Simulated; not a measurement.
# Timings for Cs4Pb3SnBr12: PBE, r²SCAN and more

The system is a crystal of composition Cs4Pb3SnBr12. A relaxation of cell and atoms at the r²SCAN level (20 atoms, 4×4×4 k mesh) needed 9.1 min, on 4 threads of an Intel Xeon at 2.7 GHz. Every run below took under ten minutes.

Starting cell: 20 atoms, space group Cmmm, edges of 8.374, 10.256 and 10.256 Å, angles of 109.5°, 90° and 90°, 41.52 Å³ per atom. Relaxations of cell and atoms, computed with an electronic-structure code. Settings: a 4×4×4 k mesh; no spin polarisation.
- PBE (plane waves to 420 eV with PAW): 2.4 min on 4 threads of an Intel Xeon Platinum 8375C (Ice Lake); relaxed volume 42.67 Å³/atom, gap 1.44 eV
- PBEsol (plane waves to 420 eV with PAW): 3.7 min on 4 threads of an Intel Xeon Platinum 8175M (Skylake); relaxed volume 39.91 Å³/atom, gap 1.07 eV
- r²SCAN (plane waves to 500 eV with PAW): 9.1 min on 4 threads of an Intel Xeon at 2.7 GHz; relaxed volume 41.28 Å³/atom, gap 1.61 eV

No ratio to PBE is drawn for r²SCAN, since the runs differ in hardware and settings.

The r²SCAN run was launched with `dft run input.yaml --threads 4 --pin off --max-ram 10240MiB --backend cpu --events-out ev --progress --plain --runs-dir out`.

Times are wall-clock times, each measured once on a shared host, where other jobs can slow it. The times of the program are those of a development build of December 2026. Gaps are read on the k mesh, which can miss the band edges. The results hold for the settings shown, and need not be converged.
